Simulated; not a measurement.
# What r²SCAN and MP2 cost for CNaOSi

CNaOSi has 4 atoms, and is taken here as neutral and with spin multiplicity 2. A run at the MP2/def2-TZVPP level (136 basis functions) needed 42 s, on 1 thread of an Arm Neoverse N1. Every run below took under five minutes.

Neighbour distances include: Na–Si 2.80 Å, Si–O 2.21 Å, Si–C 2.04 Å, Na–O 2.37 Å. Single points, run with an electronic-structure code. Settings: unrestricted. Each one ran with 1 thread of an Arm Neoverse N1.

| Method | Basis | Energy (hartree) | Correlation energy (hartree) | Dipole (D) | Wall time | Notes |
| --- | --- | --- | --- | --- | --- | --- |
| PBE0 | def2-TZVPD (155 functions) | −564.70863 | – | 7.39 | 67 s | also forces |
| MP2 | def2-TZVPP (136 functions) | −564.08152 | −0.61113 | – | 42 s | 8 frozen orbitals |
| CCSD(T) | def2-SVP (61 functions) | −563.58091 | −0.40716 | – | 17 s | 8 frozen orbitals |

No ratio to PBE0/def2-TZVPD is drawn for MP2/def2-TZVPP or CCSD(T)/def2-SVP, since the runs differ in settings. ⟨S²⟩ of the unrestricted determinant reaches 1.49, against 0.75 for a pure spin state. The T1 diagnostic reaches 0.051, so coupled cluster is less dependable here than usual.

Another geometry was used too. Neighbour distances include: Na–Si 2.66 Å, Si–O 2.10 Å, Si–C 1.83 Å, Na–O 2.01 Å. Single point, run with an electronic-structure code. Settings: def2-SVP (61 functions); unrestricted; no search from other starts. r²SCAN-D4 took 9.0 s on 1 thread of an Arm Neoverse N1. Result: energy −564.64119 hartree.

The MP2/def2-TZVPP run was launched with `dft run input.yaml --threads 1 --pin off --max-ram 2610MiB --events-out events.jsonl --progress --plain --runs-dir runs`.

Times are wall-clock times, each measured once on a shared host, where other jobs can slow it. The program was a development build of December 2026, and later builds may differ in speed. Unless noted, its times include a search for a lower state from other starts. The results hold for the settings shown, and need not be converged.
